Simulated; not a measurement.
# How long does CCSD(T) take for C5H9NSi2?

C5H9NSi2 (SMILES [SiH3]c1ccncc1[SiH3]) has 17 atoms, and is taken here as neutral and with spin multiplicity 1. A run at the CCSD(T)/def2-SVP level (165 basis functions) needed 2.6 min, on 2 threads of an Intel Xeon at 2.5 GHz (Skylake/Cascade Lake).

Neighbour distances include: Si–C 1.89 Å, C–N 1.33 to 1.34 Å, C–C 1.40 to 1.42 Å, Si–H 1.49 Å. Single points, computed with an electronic-structure code. Each one ran with 2 threads of an Intel Xeon at 2.5 GHz (Skylake/Cascade Lake).

| Method | Basis | Energy (hartree) | Correlation energy (hartree) | Wall time | Notes |
| --- | --- | --- | --- | --- | --- |
| MP2 | def2-TZVPP (396 functions) | −828.22358 | −1.23501 | 83 s | 16 frozen orbitals |
| CCSD(T) | def2-SVP (165 functions) | −827.63623 | −1.12390 | 2.6 min | 16 frozen orbitals |

No cost ratio is given, since the runs differ in settings.

Another geometry was used too. Neighbour distances include: Si–C 1.89 Å, C–N 1.32 Å, C–C 1.38 to 1.40 Å, Si–H 1.46 to 1.47 Å. Single point, run with an electronic-structure code. Settings: def2-SVP (165 functions); no search from other starts. r²SCAN-D4 took 9.6 s on 2 threads of an Intel Xeon at 2.5 GHz (Skylake/Cascade Lake). Result: energy −829.09912 hartree, HOMO–LUMO gap 3.96 eV.

The CCSD(T)/def2-SVP run was launched with `dft run input.yaml --threads 2 --pin off --max-ram 5220MiB --events-out events.jsonl --progress --plain --runs-dir runs`.

Times are wall-clock times, each measured once on a shared host, where other jobs can slow it. The program was a development build of December 2026, and later builds may differ in speed. Unless noted, its times include a search for a lower state from other starts. Results belong to these settings; their convergence is not shown here.
